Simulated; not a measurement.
# The cost of calculations on C4H10BrIn

C4H10BrIn has 16 atoms, and is taken here as neutral and with spin multiplicity 1. A run at the CCSD(T)/def2-SVP level (164 basis functions) needed 2.7 s, on one NVIDIA H100 GPU and 2 threads of an AMD EPYC 7R13 (Zen 3), building on an earlier run.

Neighbour distances: In–Br 2.54 Å, In–C 2.17 Å, C–C 1.52 Å, C–H 1.10 Å. Single points, computed with an electronic-structure code. Settings: no search from other starts.

| Method | Basis | Energy (hartree) | Correlation energy (hartree) | HOMO–LUMO gap (eV) | Dipole (D) | Wall time | Hardware | Notes |
| --- | --- | --- | --- | --- | --- | --- | --- | --- |
| PBE-D4 | def2-TZVP (282 functions) | −2922.24067 | – | 3.95 | – | 1.7 s | 1 × NVIDIA H100 + 2 threads, AMD EPYC 7R13 (Zen 3) | core potential; started from an earlier run |
| r²SCAN-D4 | def2-TZVP (282 functions) | −2922.80249 | – | 4.40 | 3.88 | 2.2 s | 1 × NVIDIA H100 + 2 threads, AMD EPYC 7R13 (Zen 3) | core potential; started from an earlier run; also forces |
| HF | STO-3G (75 functions) | −8383.09397 | – | 12.54 | – | 1.0 s | 2 threads, AMD EPYC 7R13 (Zen 3) |  |
| HSE06-D4 | def2-TZVP (282 functions) | −2922.35182 | – | 5.02 | – | 1.9 s | 1 × NVIDIA H100 + 2 threads, AMD EPYC 7R13 (Zen 3) | core potential; started from an earlier run |
| LC-ωPBE | def2-TZVP (282 functions) | −2922.42243 | – | 10.25 | – | 1.8 s | 1 × NVIDIA H100 + 2 threads, AMD EPYC 7R13 (Zen 3) | core potential; started from an earlier run |
| PBE0-D4 | def2-TZVP (282 functions) | −2922.35949 | – | 5.77 | – | 1.7 s | 1 × NVIDIA H100 + 2 threads, AMD EPYC 7R13 (Zen 3) | core potential; started from an earlier run |
| B2PLYP | def2-TZVP (282 functions) | −2922.08192 | – | – | – | 2.6 s | 1 × NVIDIA H100 + 2 threads, AMD EPYC 7R13 (Zen 3) | 17 frozen orbitals; core potential; started from an earlier run |
| MP2 | def2-TZVP (282 functions) | −2920.27329 | −1.24783 | – | – | 1.8 s | 1 × NVIDIA H100 + 2 threads, AMD EPYC 7R13 (Zen 3) | 17 frozen orbitals; core potential; started from an earlier run |
| RPA@PBE | def2-TZVP (282 functions) | −2920.91503 | −1.96373 | – | – | 2.7 s | 1 × NVIDIA H100 + 2 threads, AMD EPYC 7R13 (Zen 3) | 17 frozen orbitals; core potential; started from an earlier run |
| CCSD(T) | def2-SVP (164 functions) | −2919.52861 | −0.99391 | – | – | 2.7 s | 1 × NVIDIA H100 + 2 threads, AMD EPYC 7R13 (Zen 3) | 17 frozen orbitals; core potential; started from an earlier run |

No ratio to PBE-D4/def2-TZVP is drawn for the higher levels, because of different settings or a start from an earlier run.

The CCSD(T)/def2-SVP run was launched with `dft run in.yaml --threads 2 --pin off --events-out ev --progress --plain --max-ram 22528MiB --backend cuda --devices 0, --max-vram 18GiB`.

Each time is the wall time of a single run on a host shared with other jobs, which makes it rough. Other jobs may have used the GPU too. The program was a development build of December 2026, and later builds may differ in speed. Results belong to these settings; their convergence is not shown here.
